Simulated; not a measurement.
# How long does HSE06 take for Hf8AlO16?

The system is a supercell of composition Hf8AlO16 with a charge of +2 per cell. A run at the HSE06 level (25 atoms, 1×1×1 shifted k mesh) took 92 s, on 8 threads of an Arm Neoverse V1, building on an earlier run. Every run below took under five minutes.

Cell: 25 atoms, edges of 7.471, 6.784 and 7.336 Å, angles of 63.8°, 65.7° and 61.7°, 11.36 Å³ per atom. Single points with forces, computed with an electronic-structure code. Settings: a 1×1×1 shifted k mesh; spin-polarised; total moment held. Hardware for each run: 8 threads of an Arm Neoverse V1.

| Method | Basis | Gap (eV) | Largest force (eV/Å) | Net moment (μB) | Wall time | Notes |
| --- | --- | --- | --- | --- | --- | --- |
| PBE | PAW (an earlier set), 550 eV | 0.44 | 0.009 | 1.00 | 9.1 s |  |
| r²SCAN | PAW (an earlier set), 500 eV | 0.62 | 0.309 | 1.00 | 18 s |  |
| HSE06 | PAW (an earlier set), 420 eV | 1.26 | 0.392 | 1.00 | 92 s | started from an earlier run; also populations, field gradients and analysis of states |

No ratio to PBE is drawn for r²SCAN or HSE06, since the runs differ in settings. At one k point in this cell, the results of HSE06 may be off.

The HSE06 run was launched with `dft run input.yaml --threads 8 --pin off --max-ram 18841MiB --backend cpu --events-out ev --progress --plain --runs-dir out`.

Times are wall-clock times, each measured once on a host shared with other jobs, which makes it rough. The program was a development build of December 2026, and later builds may differ in speed. With spin, its times can include a search for a lower state. Gaps lie between the cell's highest filled and lowest empty level on the k mesh. The 1×1×1 mesh is coarse, and a denser one would cost more. The results hold for the settings shown, and need not be converged.
